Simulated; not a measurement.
CH4NSi at 6 levels of theory: results, times and hardware

CH4NSi has 7 atoms, and is taken here with a charge of +1 and with spin multiplicity 1. A run at the CCSD(T)/def2-TZVPP level (160 basis functions) took 14 s, on 2 threads of an Arm Neoverse V2. Every run below took under a minute.

Neighbour distances include: Si–N 1.91 Å, C–N 1.28 Å, Si–H 1.52 Å, N–H 1.02 Å. Single points, computed with an electronic-structure code. Settings: def2-TZVPP (160 functions). Each run used 2 threads of an Arm Neoverse V2.

Method     Energy (hartree)  Correlation energy (hartree)  HOMO–LUMO gap (eV)  Wall time  Notes
PBE-D4     −384.20774        –                             –                   1.2 s
r²SCAN-D4  −384.38478        –                             –                   2.6 s
B3LYP-D4   −384.50908        –                             –                   1.7 s
PBE0-D4    −384.23994        –                             3.85                1.6 s
ωB97M-V    −384.41896        –                             –                   5.5 s
CCSD(T)    −383.83967        −0.50180                      –                   14 s       7 frozen orbitals

On like hardware and at like settings, r²SCAN-D4 took about 2.2 times as long as PBE-D4, ωB97M-V about 4.6 times and CCSD(T) about 11 times.

The CCSD(T) run was launched with:
    dft run in.yaml --threads 2 --pin off --events-out ev --progress --plain --max-ram 4352MiB

Times are wall-clock times, each measured once on a shared host, where other jobs can slow it. The program was a development build of December 2026, and later builds may differ in speed. Unless noted, its times include a search for a lower state from other starts. The results hold for the settings shown, and need not be converged.
